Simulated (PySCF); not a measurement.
# The cost of calculations on C5H16GaGeNO

C5H16GaGeNO (SMILES C[N+]1(C)[GaH2-][CH2]CC1[O][GeH3]) has 25 atoms, and is taken here as neutral and with spin multiplicity 1. An NMR calculation at the PBE0/pcSseg-1 level (281 basis functions) took 4.8 min in PySCF, on 1 thread of an Intel Xeon at 2.5 GHz. Every run below took under five minutes.

Neighbour distances include: Ge–O 1.79 Å, Ga–N 2.17 Å, Ga–C 2.01 Å, C–O 1.39 Å. NMR calculations, computed with PySCF 2.14.0 (with in-house routines). Settings: pcSseg-1 (281 functions); density fitting. Hardware for each run: 1 thread of an Intel Xeon at 2.5 GHz.
- PBE: 3.3 min; mean C shielding 133.1 ppm, mean H shielding 28.16 ppm, HOMO–LUMO gap 4.84 eV
- PBE0 (also field gradients and fields on a grid): 4.8 min; mean C shielding 139.9 ppm, mean H shielding 28.38 ppm, HOMO–LUMO gap 6.93 eV

No cost ratio is given, since the runs differ in settings.

Each time is the wall time of a single run on a host shared with other jobs, which makes it rough. Results belong to these settings; their convergence is not shown here.
